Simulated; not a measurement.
# Hf2MnS3: results and run times by method

The system is a crystal of composition Hf2MnS3. A run at the r²SCAN level (6 atoms, 6×6×6 k mesh) finished in 5.7 min, on 1 thread of an Intel Xeon at 2.5 GHz (Skylake/Cascade Lake). Every run below took under ten minutes.

Cell: 6 atoms, space group P4mm, edges of 4.912, 4.912 and 5.044 Å, angles of 90°, 20.28 Å³ per atom. Single points with forces, stress and populations, computed with an electronic-structure code. Settings: a 6×6×6 k mesh; spin-polarised. Hardware for each run: 1 thread of an Intel Xeon at 2.5 GHz (Skylake/Cascade Lake).

| Method | Basis | Gap (eV) | Pressure (GPa) | Largest force (eV/Å) | Net moment (μB) | Wall time | Notes |
| --- | --- | --- | --- | --- | --- | --- | --- |
| PBE | PAW, 420 eV | none | 0.0 | 0.004 | 3.06 | 8.5 min | also bands on a path, DOS, Bader charges and fields on a grid |
| r²SCAN | PAW, 500 eV | none | 1.7 | 0.468 | 3.88 | 5.7 min |  |

No cost ratio is given, since the runs differ in settings.

The r²SCAN run was launched with `dft run input.yaml --threads 1 --pin off --max-ram 2560MiB --backend cpu --events-out ev --progress --plain --runs-dir out`.

Times are wall-clock times, each measured once on a host shared with other jobs, which makes it rough. The program was a development build of December 2026, and later builds may differ in speed. With spin, its times can include a search for a lower state. Some runs may not have reached the lowest state. Results belong to these settings; their convergence is not shown here.
